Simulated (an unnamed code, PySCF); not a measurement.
# The cost of calculations on C2H7FSi2

C2H7FSi2 (SMILES C=C[SiH2][SiH2]F) has 12 atoms, and is taken here as neutral and with spin multiplicity 1. A run at the CCSD(T)/def2-TZVPP level (275 basis functions) finished in 4.0 min in the unnamed code, on 4 threads of an Arm Neoverse V1.

Neighbour distances include: Si–Si 2.35 Å, Si–F 1.61 Å, Si–C 1.86 Å, C–C 1.33 Å. Single points, run with the unnamed code. Hardware for each run: 4 threads of an Arm Neoverse V1.

| Method | Basis | Energy (hartree) | Correlation energy (hartree) | HOMO–LUMO gap (eV) | Dipole (D) | Wall time | Notes |
| --- | --- | --- | --- | --- | --- | --- | --- |
| LDA | def2-TZVPP (275 functions) | −755.64449 | – | 4.69 | – | 1.7 s |  |
| BLYP-D4 | def2-TZVPP (275 functions) | −759.33802 | – | 4.82 | – | 2.5 s |  |
| B97M-V | def2-TZVPP (275 functions) | −759.19504 | – | 5.24 | – | 13 s |  |
| r²SCAN-D4 | def2-TZVPP (275 functions) | −759.23241 | – | 5.23 | 1.44 | 6.5 s | also forces |
| HSE06-D4 | def2-TZVPP (275 functions) | −758.91869 | – | 6.06 | – | 4.6 s |  |
| PBE0-D4 | def2-TZVPP (275 functions) | −758.94160 | – | 6.83 | – | 4.1 s |  |
| r²SCAN0-D4 | def2-TZVPP (275 functions) | −759.20478 | – | 7.10 | – | 7.5 s |  |
| B2PLYP | def2-TZVPP (275 functions) | −759.00648 | – | – | – | 7.5 s | 13 frozen orbitals |
| MP2 | def2-QZVPP (521 functions) | −758.15997 | −0.88142 | – | – | 32 s | 13 frozen orbitals |
| RPA@PBE | def2-TZVPP (275 functions) | −758.58228 | −1.39690 | – | – | 7.5 s | 13 frozen orbitals |
| CCSD(T) | def2-TZVPP (275 functions) | −758.15712 | −0.90515 | – | – | 4.0 min | 13 frozen orbitals |

At the same numerical settings on the same kind of machine, B2PLYP/def2-TZVPP took about 4.4 times as long as LDA/def2-TZVPP, RPA@PBE/def2-TZVPP about 4.4 times and CCSD(T)/def2-TZVPP about 140 times. No ratio to LDA/def2-TZVPP is drawn for r²SCAN-D4/def2-TZVPP or MP2/def2-QZVPP, since the runs differ in settings.

The geometry is the same as above. Single points, run with PySCF 2.14.0. Each one ran with 1 thread of an Intel Xeon at 2.7 GHz.

| Method | Basis | Energy (hartree) | Correlation energy (hartree) | HOMO–LUMO gap (eV) | Dipole (D) | Notes |
| --- | --- | --- | --- | --- | --- | --- |
| PBE | 6-311G** (148 functions) | −758.82272 | – | 4.93 | 1.53 | also forces |
| HF | def2-SVP (113 functions) | −756.82290 | – | 13.15 | 1.85 | also forces |
| PBE0 | def2-SVP (113 functions) | −758.51062 | – | 7.02 | 1.53 | also forces |
| CCSD | def2-SVP (113 functions) | −757.52980 | −0.70690 | – | – | 13 frozen orbitals |

The CCSD(T)/def2-TZVPP run was launched with `dft run in.yaml --threads 4 --pin off --events-out ev --progress --plain --max-ram 10444MiB`.

Each time is the wall time of a single run on a shared host, where other jobs can slow it. The times of the unnamed code are those of a development build of December 2026. Unless noted, its times include a search for a lower state from other starts. Results belong to these settings; their convergence is not shown here.
